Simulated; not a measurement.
# What LDA and r²SCAN cost for Mg2Th

The system is a crystal of composition Mg2Th. A run at the r²SCAN level (6 atoms, 6×6×6 k mesh) needed 9.6 s, on 4 threads of an Arm Neoverse N1. Every run below took under ten seconds.

Cell: 6 atoms, space group Fd-3m, edges of 6.051 Å, angles of 60°, 26.11 Å³ per atom. Single points with forces, stress and populations, computed with an electronic-structure code. Settings: a 6×6×6 k mesh; no spin polarisation. Each one ran with 4 threads of an Arm Neoverse N1.

| Method | Basis | Gap (eV) | Pressure (GPa) | Wall time | Notes |
| --- | --- | --- | --- | --- | --- |
| LDA | PAW, 420 eV | none | −3.2 | 3.5 s |  |
| PBEsol | PAW, 420 eV | none | −1.6 | 3.6 s |  |
| r²SCAN | PAW, 500 eV | none | 0.0 | 9.6 s | also fields on a grid |

No ratio to LDA is drawn for r²SCAN, since the runs differ in settings.

The r²SCAN run was launched with `dft run input.yaml --threads 4 --pin off --max-ram 8192MiB --backend cpu --events-out ev --progress --plain --runs-dir out`.

Each time is the wall time of a single run on a shared host, where other jobs can slow it. The program was a development build of December 2026, and later builds may differ in speed. The results hold for the settings shown, and need not be converged.
